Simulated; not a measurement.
# TaS2: results and run times by method

TaS2 has 3 atoms, and is taken here with a charge of −1 and with spin multiplicity 3, which need not be its ground state. A run at the PBE0-D4/def2-TZVPD level (135 basis functions) finished in 5.5 s, on 4 threads of an Arm Neoverse V2. Every run below took under a minute.

Neighbour distances: Ta–S 2.16 Å. Single points, run with an electronic-structure code. Settings: def2-TZVPD (135 functions); unrestricted; no search from other starts; core potential. Hardware for each run: 4 threads of an Arm Neoverse V2.

| Method | Energy (hartree) | Wall time | Notes |
| --- | --- | --- | --- |
| PBE-D4 | −853.23932 | 3.6 s | started from an earlier run |
| r²SCAN-D4 | −853.51970 | 12 s | started from an earlier run |
| PBE0-D4 | −853.25168 | 5.5 s |  |

No ratio to PBE-D4 is drawn for r²SCAN-D4 or PBE0-D4, because of different settings or a start from an earlier run. The highest filled level lies above zero in at least one run, where the extra charge is then held only by the finite basis.

The PBE0-D4 run was launched with `dft run in.yaml --threads 4 --pin off --events-out ev --progress --plain --max-ram 3916MiB`.

Each time is the wall time of a single run on a shared host, where other jobs can slow it. The program was a development build of December 2026, and later builds may differ in speed. The results hold for the settings shown, and need not be converged.
